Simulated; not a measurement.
# What PBE and PBE0 cost for W4Si5

W4Si5 has 9 atoms, and is taken here as neutral and with spin multiplicity 3, which need not be its ground state. A run at the PBE0-D4/def2-TZVP level (345 basis functions) took 3.3 min, on 4 threads of an Intel Xeon at 2.5 GHz, building on an earlier run. Every run below took under ten minutes.

Neighbour distances: W–W 2.40 to 3.90 Å, W–Si 2.44 to 2.61 Å, Si–Si 2.39 to 2.67 Å. Single points, computed with an electronic-structure code. Settings: def2-TZVP (345 functions); unrestricted; no search from other starts; core potential; started from an earlier run. Each run used 4 threads of an Intel Xeon at 2.5 GHz.

| Method | Energy (hartree) | Wall time |
| --- | --- | --- |
| PBE-D4 | −1715.43824 | 58 s |
| r²SCAN-D4 | −1715.92288 | 6.0 min |
| PBE0-D4 | −1715.26496 | 3.3 min |

No ratio to PBE-D4 is drawn for r²SCAN-D4 or PBE0-D4, because of a start from an earlier run. ⟨S²⟩ of the unrestricted determinant reaches 2.21, against 2.00 for a pure spin state.

The PBE0-D4 run was launched with `dft run in.yaml --threads 4 --pin off --events-out ev --progress --plain --max-ram 6963MiB`.

Times are wall-clock times, each measured once on a shared host, where other jobs can slow it. The program was a development build of December 2026, and later builds may differ in speed. Results belong to these settings; their convergence is not shown here.
